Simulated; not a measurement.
# What PBE and CCSD(T) cost for BH2OI

BH2OI has 5 atoms, and is taken here as neutral and with spin multiplicity 1. A run at the CCSD(T)/def2-TZVPP level (140 basis functions) finished in 29 s, on 2 threads of an Arm Neoverse V2.

Neighbour distances: O–I 2.15 Å, B–I 1.98 Å, O–H 0.96 Å, B–H 1.19 Å. Single points, run with an electronic-structure code. Settings: def2-TZVPP (140 functions); core potential. Hardware for each run: 2 threads of an Arm Neoverse V2.
- PBE-D4: 1.1 s; energy −398.78465 hartree
- r²SCAN-D4: 2.5 s; energy −398.96718 hartree
- B3LYP-D4: 1.5 s; energy −399.00864 hartree
- PBE0-D4: 1.4 s; energy −398.79591 hartree, HOMO–LUMO gap 4.10 eV
- ωB97M-V: 5.5 s; energy −398.83198 hartree
- CCSD(T) (6 frozen orbitals): 29 s; energy −398.13304 hartree, correlation energy −0.88454 hartree

At the same numerical settings on the same kind of machine, r²SCAN-D4 took about 2.1 times as long as PBE-D4, ωB97M-V about 4.8 times and CCSD(T) about 25 times.

The CCSD(T) run was launched with `dft run in.yaml --threads 2 --pin off --events-out ev --progress --plain --max-ram 4352MiB`.

Times are wall-clock times, each measured once on a shared host, where other jobs can slow it. The times of the program are those of a development build of December 2026. Unless noted, its times include a search for a lower state from other starts. The results hold for the settings shown, and need not be converged.
